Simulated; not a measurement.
# Si9H14S at 10 levels of theory: results, times and hardware

Si9H14S has 24 atoms, and is taken here as neutral and with spin multiplicity 1. A run at the CCSD(T)/def2-TZVPP level finished in 4.2 min, on one NVIDIA H100 GPU and 4 threads of an AMD EPYC 7R13 (Zen 3). Every run below took under five minutes.

Neighbour distances: Si–S 2.16 Å, Si–Si 2.35 to 2.38 Å, S–H 1.35 Å, Si–H 1.50 Å. Single points, computed with an electronic-structure code. Settings: def2-TZVPP. Hardware for each run: one NVIDIA H100 GPU and 4 threads of an AMD EPYC 7R13 (Zen 3).

| Method | Energy (hartree) | Dipole (D) | Wall time | Notes |
| --- | --- | --- | --- | --- |
| LDA | −3000.38693 | 0.85 | 6.0 s | also forces |
| PBE-D4 | −3010.76899 | 0.79 | 6.2 s | also forces |
| B97M-V | −3011.49906 | 0.73 | 11 s | also forces |
| r²SCAN-D4 | −3011.99941 | 0.86 | 9.8 s | also forces |
| B3LYP-D4 | −3012.50314 | 0.86 | 8.3 s | also forces |
| PBE0-D4 | −3011.06166 | 0.89 | 13 s | also forces |
| ωB97M-V | −3011.99725 | 0.88 | 12 s | also forces |
| B2PLYP | −3010.99728 | – | 8.0 s |  |
| MP2 | −3007.51207 | – | 9.0 s |  |
| CCSD(T) | −3007.73580 | – | 4.2 min |  |

No ratio to PBE-D4 is drawn for the higher levels, because of different settings or a GPU on a shared host.

Times are wall-clock times, each measured once on a shared host, where other jobs can slow it. Other jobs may have used the GPU too. The times of the program are those of a development build of December 2026. Unless noted, its times include a search for a lower state from other starts. Results belong to these settings; their convergence is not shown here.
